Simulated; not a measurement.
# What PBE and PBE0 cost for C58H42Si2

C58H42Si2 (SMILES C[Si](C)(C)C#CC#Cc1ccc(C#Cc2ccc(C#Cc3ccc(C#Cc4ccc(C#Cc5ccc(C#Cc6ccc(C#C[Si](C)(C)C)cc6)cc5)cc4)cc3)cc2)cc1) has 102 atoms, and is taken here as neutral and with spin multiplicity 3, which need not be its ground state. A run at the PBE0-D4/def2-TZVP level (2124 basis functions) took 89 s, on one NVIDIA H100 GPU and 11 threads of an AMD EPYC 7R13 (Zen 3). Every run below took under five minutes.

Neighbour distances: Si–C 1.85 to 1.89 Å, C–C 1.23 to 1.42 Å, C–H 1.10 to 1.11 Å. Single points, run with an electronic-structure code. Settings: def2-TZVP (2124 functions); unrestricted; no search from other starts; density fitting. Each one ran with one NVIDIA H100 GPU and 11 threads of an AMD EPYC 7R13 (Zen 3).

| Method | Energy (hartree) | Wall time | Notes |
| --- | --- | --- | --- |
| PBE-D4 | −2811.83881 | 33 s | started from an earlier run |
| PBE0-D4 | −2812.01505 | 89 s |  |

No cost ratio is given, since the runs differ in settings.

The PBE0-D4 run was launched with `dft run in.yaml --threads 11 --pin off --events-out ev --progress --plain --max-ram 174080MiB --backend cuda --devices 0, --max-vram 75GiB`.

Each time is the wall time of a single run on a shared host, where other jobs can slow it. The times of the program are those of a development build of December 2026. Results belong to these settings; their convergence is not shown here.
